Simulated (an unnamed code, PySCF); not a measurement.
What CCSD(T) cost for C5H7BS

C5H7BS (SMILES Bc1cc(C)cs1) has 14 atoms, and is taken here as neutral and with spin multiplicity 1. A run at the CCSD(T)/def2-SVP level (137 basis functions) took 18 s in the unnamed code, on 4 threads of an Arm Neoverse V1.

Neighbour distances include: C–S 1.71 to 1.75 Å, C–C 1.37 to 1.49 Å, B–C 1.52 Å, C–H 1.07 to 1.09 Å. TDDFT calculations with polarisability, run with PySCF 2.14.0 (with in-house routines). Settings: def2-SVPD (203 functions); density fitting. Each one ran with 1 thread of an Intel Xeon 6975P-C (Granite Rapids).

Method  Lowest singlet excitation (eV)  HOMO–LUMO gap (eV)  Notes
LDA     3.90                            3.30                3 singlets and 5 triplets
PBE0    4.40                            5.15                6 singlets and 2 triplets

Another geometry was used too. Neighbour distances include: C–S 1.70 to 1.74 Å, C–C 1.38 to 1.50 Å, B–C 1.52 Å, C–H 1.09 to 1.10 Å. Single points, run with the unnamed code. Hardware for each run: 4 threads of an Arm Neoverse V1.

Method   Basis                       Energy (hartree)  Correlation energy (hartree)  Wall time  Notes
MP2      def2-TZVPP (326 functions)  −616.78645        −1.08478                      8.1 s      11 frozen orbitals
CCSD(T)  def2-SVP (137 functions)    −616.30061        −0.97739                      18 s       11 frozen orbitals

No cost ratio is given, since the runs differ in settings.

Neighbour distances include: C–S 1.71 to 1.75 Å, C–C 1.37 to 1.49 Å, B–C 1.52 Å, C–H 1.07 to 1.09 Å. Single point, run with the unnamed code. Settings: def2-SVP (137 functions); no search from other starts. r²SCAN-D4 took 1.9 s on 4 threads of an Arm Neoverse V1. Result: energy −617.32421 hartree.

The CCSD(T)/def2-SVP run was launched with:
    dft run input.yaml --threads 4 --pin off --max-ram 7830MiB --events-out events.jsonl --progress --plain --runs-dir runs

Each time is the wall time of a single run on a host shared with other jobs, which makes it rough. The unnamed code was a development build of December 2026, and later builds may differ in speed. Unless noted, its times include a search for a lower state from other starts. The results hold for the settings shown, and need not be converged.
